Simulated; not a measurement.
# Timings for B33As32: r²SCAN and HSE06

The system is a supercell of composition B33As32. A run at the HSE06 level (65 atoms, 1×1×1 shifted k mesh) needed 53 s, on one NVIDIA GB300 GPU and 8 threads of an Arm Neoverse V2. Every run below took under a minute.

Cell: 65 atoms, edges of 9.536 Å, angles of 90°, 13.34 Å³ per atom. Single points with forces, populations and analysis of states, run with an electronic-structure code. Settings: a 1×1×1 shifted k mesh; spin-polarised; symmetry off. Hardware for each run: one NVIDIA GB300 GPU and 8 threads of an Arm Neoverse V2.
- r²SCAN (plane waves to 500 eV with PAW): 7.9 s; gap 0.83 eV, largest force 0.424 eV/Å, net moment 1.00 μB
- HSE06 (plane waves to 420 eV with PAW): 53 s; largest force 0.400 eV/Å

No ratio is drawn from the two times, since the runs differ in settings. At one k point in this cell, the results of HSE06 may be off.

The HSE06 run was launched with `dft run in.yaml --threads 8 --pin off --max-ram 118750MiB --runs-dir r --events-out ev --progress --plain --backend cuda --devices 0,`.

Times are wall-clock times, each measured once on a shared host, where other jobs can slow it. Other jobs may have used the GPU too. The times of the program are those of a development build of December 2026. With spin, its times can include a search for a lower state. Gaps lie between the cell's highest filled and lowest empty level on the k mesh. The results hold for the settings shown, and need not be converged.
